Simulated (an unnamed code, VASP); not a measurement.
How long does HSE06 take for Zn10Se7S3?

The system is an interface cell of composition Zn10Se7S3. A run at the HSE06 level (20 atoms, 4×4×1 k mesh) took 28 s in the unnamed code, on one NVIDIA GB300 GPU and 8 threads of an Arm Neoverse V2.

Cell: 20 atoms, edges of 3.983, 3.983 and 27.221 Å, angles of 90°. Single points with forces, populations and analysis of states, run with the unnamed code. Settings: a 4×4×1 k mesh; no spin polarisation. Each run used one NVIDIA GB300 GPU and 8 threads of an Arm Neoverse V2.

Method  Basis        Gap (eV)  Largest force (eV/Å)  Wall time
r²SCAN  PAW, 500 eV  2.06      0.008                 3.4 s
HSE06   PAW, 420 eV  2.63      0.019                 28 s

No cost ratio is given, since the runs differ in settings.

The cell is the same as above. Single point with forces and stress, run with VASP 6.6.1. Settings: plane waves to 400 eV with PAW (S, Se, Zn); a 6×6×1 k mesh; no spin polarisation. PBEsol result: gap 1.37 eV, largest force 0.009 eV/Å.

The HSE06 run was launched with:
    dft run in.yaml --threads 8 --pin off --max-ram 118750MiB --runs-dir r --events-out ev --progress --plain --backend cuda --devices 0,

Each time is the wall time of a single run on a shared host, where other jobs can slow it. Other jobs may have used the GPU too. The unnamed code was a development build of December 2026, and later builds may differ in speed. Gaps lie between the cell's highest filled and lowest empty level on the k mesh. Results belong to these settings; their convergence is not shown here.
